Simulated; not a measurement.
Timings for LiTa24O60: PBEsol, HSE06 and more

The system is a supercell of composition LiTa24O60 with a charge of +1 per cell. A run at the HSE06 level (85 atoms, 1×1×1 k mesh) finished in 3.1 min, on 8 threads of an Arm Neoverse V2, building on an earlier run. Every run below took under five minutes.

Cell: 85 atoms, edges of 13.272, 13.272 and 10.709 Å, angles of 90°, 90° and 50.9°, 17.22 Å³ per atom. Single points with forces, computed with an electronic-structure code. Settings: a 1×1×1 k mesh; no spin polarisation. Hardware for each run: 8 threads of an Arm Neoverse V2.

Method  Basis                         Gap (eV)  Largest force (eV/Å)  Wall time  Notes
PBEsol  PAW (an earlier set), 420 eV  3.19      0.019                 7.5 s      started from an earlier run
r²SCAN  PAW (an earlier set), 500 eV  3.67      0.134                 23 s
HSE06   PAW (an earlier set), 420 eV  4.71      0.282                 3.1 min    started from an earlier run; also populations and analysis of states

No ratio to PBEsol is drawn for r²SCAN or HSE06, since the runs differ in settings. From PBEsol to HSE06 the gap goes from 3.19 to 4.71 eV.

The HSE06 run was launched with:
    dft run input.yaml --threads 8 --pin off --max-ram 19783MiB --backend cpu --events-out ev --progress --plain --runs-dir out

Each time is the wall time of a single run on a shared host, where other jobs can slow it. The program was a development build of December 2026, and later builds may differ in speed. Gaps lie between the cell's highest filled and lowest empty level on the k mesh. Results belong to these settings; their convergence is not shown here.
